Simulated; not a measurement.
CHCl2F2Ge at 3 levels of theory: results, times and hardware

CHCl2F2Ge (SMILES F[CH](F)[Ge]([Cl])[Cl]) has 7 atoms, and is taken here as neutral and with spin multiplicity 2. A run at the CCSD(T)/def2-SVP level (115 basis functions) finished in 84 s, on 2 threads of an Arm Neoverse V1. Every run below took under five minutes.

Neighbour distances: Ge–Cl 2.16 to 2.17 Å, Ge–C 2.05 Å, C–F 1.34 Å, C–H 1.10 Å. Single points, run with an electronic-structure code. Settings: unrestricted. Hardware for each run: 2 threads of an Arm Neoverse V1.

Method   Basis                       Energy (hartree)  Correlation energy (hartree)  Wall time  Notes
MP2      def2-TZVPP (239 functions)  −3233.13092       −1.25525                      16 s       22 frozen orbitals
CCSD(T)  def2-SVP (115 functions)    −3232.01302       −1.01827                      84 s       22 frozen orbitals

No cost ratio is given, since the runs differ in settings.

Another geometry was used too. Neighbour distances: Ge–Cl 2.16 to 2.17 Å, Ge–C 2.22 Å, C–F 1.34 Å, C–H 1.09 Å. Single point, run with an electronic-structure code. Settings: def2-SVP (115 functions); unrestricted; no search from other starts. r²SCAN-D4 took 5.4 s on 2 threads of an Arm Neoverse V1. Result: energy −3234.93920 hartree.

The CCSD(T)/def2-SVP run was launched with:
    dft run input.yaml --threads 2 --pin off --max-ram 4350MiB --events-out events.jsonl --progress --plain --runs-dir runs

Each time is the wall time of a single run on a shared host, where other jobs can slow it. The program was a development build of December 2026, and later builds may differ in speed. Unless noted, its times include a search for a lower state from other starts. Results belong to these settings; their convergence is not shown here.
